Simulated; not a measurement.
# Ga3SbN2 at 3 levels of theory: results, times and hardware

The system is a crystal of composition Ga3SbN2. A run at the HSE06 level (6 atoms, 4×4×4 k mesh) took 59 s, on 4 threads of an Arm Neoverse V1.

Cell: 6 atoms, space group Imm2, edges of 6.541 Å, angles of 151.8°, 54.5° and 134.3°, 15.67 Å³ per atom. Single points with forces and stress, computed with an electronic-structure code. Settings: no spin polarisation.

| Method | Basis | k mesh | Gap (eV) | Pressure (GPa) | Largest force (eV/Å) | Wall time | Hardware | Notes |
| --- | --- | --- | --- | --- | --- | --- | --- | --- |
| PBE | PAW, 420 eV | 6×6×6 | none | 4.3 | 0.228 | 7.5 s | 4 threads, Arm Neoverse V1 | also fields on a grid |
| r²SCAN | PAW, 500 eV | 10×10×10 | none | −0.1 | 0.192 | 52 s | 2 threads, AMD EPYC 7R13 (Zen 3) | also bands on a path |
| HSE06 | PAW, 420 eV | 4×4×4 | none | −0.7 | 0.389 | 59 s | 4 threads, Arm Neoverse V1 | also fields on a grid |

No ratio to PBE is drawn for r²SCAN or HSE06, since the runs differ in hardware or settings.

Starting cell: 6 atoms, space group Imm2, edges of 6.634 Å, angles of 151.9°, 54.3° and 134.5°, 16.27 Å³ per atom. Relaxation of cell and atoms, computed with an electronic-structure code. Further output: fields on a grid. Settings: plane waves to 500 eV with PAW; an 8×8×8 k mesh; no spin polarisation. r²SCAN took 3.0 min on 2 threads of an AMD EPYC 7R13 (Zen 3). Result: relaxed volume 15.67 Å³/atom, no gap.

The HSE06 run was launched with `dft run input.yaml --threads 4 --pin off --max-ram 4608MiB --backend cpu --events-out ev --progress --plain --runs-dir out`.

Times are wall-clock times, each measured once on a host shared with other jobs, which makes it rough. The times of the program are those of a development build of December 2026. The 4×4×4 mesh is coarse, and a denser one would cost more. Results belong to these settings; their convergence is not shown here.
